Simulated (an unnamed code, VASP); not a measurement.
# Timings for MgZnTe2: PBE, G₀W₀@PBE and more

The system is a crystal of composition MgZnTe2. A run at the G₀W₀@PBE level (4 atoms, 4×4×2 k mesh) needed 29 min in VASP, with 1 MPI rank on an AMD EPYC (Zen 5).

Cell: 4 atoms, space group P-4m2, edges of 4.433, 4.433 and 6.342 Å, angles of 90°, 31.15 Å³ per atom. Single points, run with VASP 6.6.1. Settings: no spin polarisation.

| Method | Basis | k mesh | Gap (eV) | Pressure (GPa) | Largest force (eV/Å) | Wall time | Hardware | Notes |
| --- | --- | --- | --- | --- | --- | --- | --- | --- |
| PBE | PAW (Mg, Te, Zn), 520 eV | 6×6×4 | 1.57 | 1.1 | 0.057 | 60 s | 1 MPI rank, Intel Xeon Platinum 8375C (Ice Lake) | also forces and stress |
| r²SCAN | PAW (Mg, Te, Zn), 520 eV | 6×6×4 | 2.10 | 0.0 | 0.023 | 3.2 min | 1 MPI rank, Intel Xeon Platinum 8375C (Ice Lake) | also forces and stress |
| HSE06 | PAW (Mg, Te, Zn), 520 eV | 4×4×4 | 2.41 | 0.2 | 0.080 | 55 min | 1 MPI rank, AMD EPYC (Zen 5) | also forces and stress |
| PBE0 | PAW (Mg, Te, Zn), 520 eV | 4×4×4 | 3.07 | 0.0 | 0.068 | 65 min | 1 MPI rank, Intel Xeon | also forces, stress and fields on a grid |
| G₀W₀@LDA | PAW (Mg_GW, Te_GW, Zn_GW), 500 eV | 2×2×2 | 2.35 | – | – | 6.4 min | 1 MPI rank, Intel Xeon | 43 bands; screening to 100 eV; PRECFOCK = Fast |
| G₀W₀@PBE | PAW (Mg_GW, Te_GW, Zn_GW), 500 eV | 4×4×2 | 2.65 | – | – | 29 min | 1 MPI rank, AMD EPYC (Zen 5) | 384 bands; screening to 120 eV; PRECFOCK = Fast |
| G₀W₀@PBEsol | PAW (Mg_GW, Te_GW, Zn_GW), 500 eV | 4×4×2 | 2.54 | – | – | 19 min | 1 MPI rank, Intel Xeon Platinum 8481C (Sapphire Rapids) | 43 bands; screening to 60 eV; PRECFOCK = Fast |

On like hardware and at like settings, r²SCAN took about 3.2 times as long as PBE. No ratio to PBE is drawn for the other higher levels, since the runs differ in hardware and settings. The gap is 0.53 eV wider with r²SCAN than with PBE. The 2.35 eV of G₀W₀@LDA is a quasiparticle gap; its starting point has 1.31 eV. The times of r²SCAN, HSE06 and PBE0 include a first step with PBE, which took 48 s, 30 s and 34 s. Of the 19 min for G₀W₀@PBEsol, the GW step itself took 3.9 min.

The cell is the same as above. Single points, run with the unnamed code. Settings: no spin polarisation. Hardware for each run: 2 threads of an Arm Neoverse V1.

| Method | Basis | k mesh | Gap (eV) | Pressure (GPa) | Largest force (eV/Å) | Notes |
| --- | --- | --- | --- | --- | --- | --- |
| PBE | PAW, 420 eV | 6×6×4 | 1.57 | 1.0 | 0.047 | also forces, stress and bands on a path |
| r²SCAN | PAW, 500 eV | 6×6×4 | 2.10 | 0.0 | 0.004 | also forces, stress and bands on a path |
| PBE0 | PAW, 420 eV | 4×4×4 | 3.14 | 0.3 | 0.061 | also forces, stress and bands on a path |
| G₀W₀@PBE | PAW, 420 eV | 4×4×2 | 2.54 | – | – | 468 empty bands; screening to 140 eV; contour deformation |

No ratio to PBE is drawn for r²SCAN, PBE0 or G₀W₀@PBE, since the runs differ in settings. The 2.54 eV of G₀W₀@PBE is a quasiparticle gap; its starting point has 1.57 eV.

Starting cell: 4 atoms, space group P-4m2, edges of 4.473, 4.473 and 6.394 Å, angles of 90°, 31.98 Å³ per atom. Relaxation of cell and atoms, computed with VASP 6.6.1. Settings: plane waves to 660 eV with PAW (Mg, Te, Zn); a 6×6×4 k mesh; no spin polarisation. r²SCAN took 18 min with 1 MPI rank on an Intel Xeon. Result: relaxed volume 31.13 Å³/atom, gap 2.10 eV.

The time of r²SCAN includes a first relaxation with PBE, which took 2.2 min.

Each step of the G₀W₀@PBE (VASP) run was launched with `mpirun -np 1 vasp_std > vasp.out`.

Times are wall-clock times, each measured once on a shared host, where other jobs can slow it. The unnamed code was a development build of December 2026. Gaps are read on the k mesh, which can miss the band edges. The 2×2×2 mesh is coarse, and a denser one would cost more. The results hold for the settings shown, and need not be converged.
